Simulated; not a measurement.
# Li6S2 at 3 levels of theory: results, times and hardware

Li6S2 has 8 atoms, and is taken here with a charge of −1 and with spin multiplicity 2. A run at the PBE0-D4/def2-TZVPD level (194 basis functions) finished in 8.0 s, on 4 threads of an AMD EPYC 7R43 (Zen 3), building on an earlier run.

Neighbour distances: Li–S 2.19 to 2.38 Å, Li–Li 2.61 to 3.07 Å. Single points, run with an electronic-structure code. Settings: def2-TZVPD (194 functions); unrestricted; no search from other starts; started from an earlier run. Each run used 4 threads of an AMD EPYC 7R43 (Zen 3).
- PBE-D4: 4.7 s; energy −841.34755 hartree
- r²SCAN-D4: 10 s; energy −841.74331 hartree
- PBE0-D4: 8.0 s; energy −841.43702 hartree

No ratio to PBE-D4 is drawn for r²SCAN-D4 or PBE0-D4, because of a start from an earlier run. The highest filled level lies above zero in at least one run, where the extra charge is then held only by the finite basis. ⟨S²⟩ of the unrestricted determinant reaches 1.45, against 0.75 for a pure spin state.

The PBE0-D4 run was launched with `dft run in.yaml --threads 4 --pin off --events-out ev --progress --plain --max-ram 3916MiB`.

Times are wall-clock times, each measured once on a shared host, where other jobs can slow it. The program was a development build of December 2026, and later builds may differ in speed. The results hold for the settings shown, and need not be converged.
